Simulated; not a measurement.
AlBH2F2: results and run times by method

AlBH2F2 has 6 atoms, and is taken here with a charge of +1 and with spin multiplicity 2. A run at the CCSD(T)/def2-TZVPP level (163 basis functions) took 2.1 min, on 2 threads of an Arm Neoverse V1. Every run below took under five minutes.

Neighbour distances: Al–B 2.16 Å, B–F 1.33 Å, Al–H 1.59 Å. Single points, computed with an electronic-structure code. Settings: unrestricted. Each run used 2 threads of an Arm Neoverse V1.

Method     Basis                       Energy (hartree)  Correlation energy (hartree)  Wall time  Notes
PBE-D4     def2-TZVPP (163 functions)  −467.61462        –                             4.4 s
r²SCAN-D4  def2-TZVPP (163 functions)  −467.85157        –                             8.0 s
B3LYP-D4   def2-TZVPP (163 functions)  −468.00824        –                             6.0 s
PBE0-D4    def2-TZVPP (163 functions)  −467.63143        –                             6.0 s
ωB97M-V    def2-TZVPP (163 functions)  −467.88804        –                             24 s
B2PLYP     def2-TZVPP (163 functions)  −467.72547        –                             13 s       8 frozen orbitals
MP2        def2-QZVPP (301 functions)  −467.19498        −0.70320                      57 s       8 frozen orbitals
CCSD(T)    def2-TZVPP (163 functions)  −467.16207        −0.68822                      2.1 min    8 frozen orbitals

No ratio to PBE-D4/def2-TZVPP is drawn for the higher levels, because of different settings or searches for a lower state.

The CCSD(T)/def2-TZVPP run was launched with:
    dft run in.yaml --threads 2 --pin off --events-out ev --progress --plain --max-ram 4352MiB

Times are wall-clock times, each measured once on a host shared with other jobs, which makes it rough. The program was a development build of December 2026, and later builds may differ in speed. Unless noted, its times include a search for a lower state from other starts. Results belong to these settings; their convergence is not shown here.
